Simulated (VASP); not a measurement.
# Cd3Br: results and run times by method

The system is a periodic cell of composition Cd3Br. A run at the PBE0 level (4 atoms, 4×4×4 shifted k mesh) took 82 min in VASP, with 1 MPI rank on an Intel Xeon (Emerald Rapids).

Cell: 4 atoms, edges of 4.486, 4.498 and 4.500 Å, angles of 89.8°, 89.8° and 89.7°, 22.70 Å³ per atom. Single points with forces and stress, computed with VASP 6.6.1. Settings: a 4×4×4 shifted k mesh; no spin polarisation.
- r²SCAN (plane waves to 520 eV with PAW (Br, Cd)): 2.2 min with 1 MPI rank on an Intel Xeon Platinum 8488C (Sapphire Rapids); no gap, pressure 6.5 GPa, largest force 0.150 eV/Å
- PBE0 (plane waves to 400 eV with PAW (Br, Cd)): 82 min with 1 MPI rank on an Intel Xeon (Emerald Rapids); no gap, pressure 6.3 GPa, largest force 0.167 eV/Å

No ratio is drawn from the two times, since the runs differ in hardware and settings. The times of r²SCAN and PBE0 include a first step with PBE, which took 27 s and 23 s.

Each step of the PBE0 run was launched with `mpirun -np 1 vasp_std > vasp.out`.

Each time is the wall time of a single run on a host shared with other jobs, which makes it rough. Results belong to these settings; their convergence is not shown here.
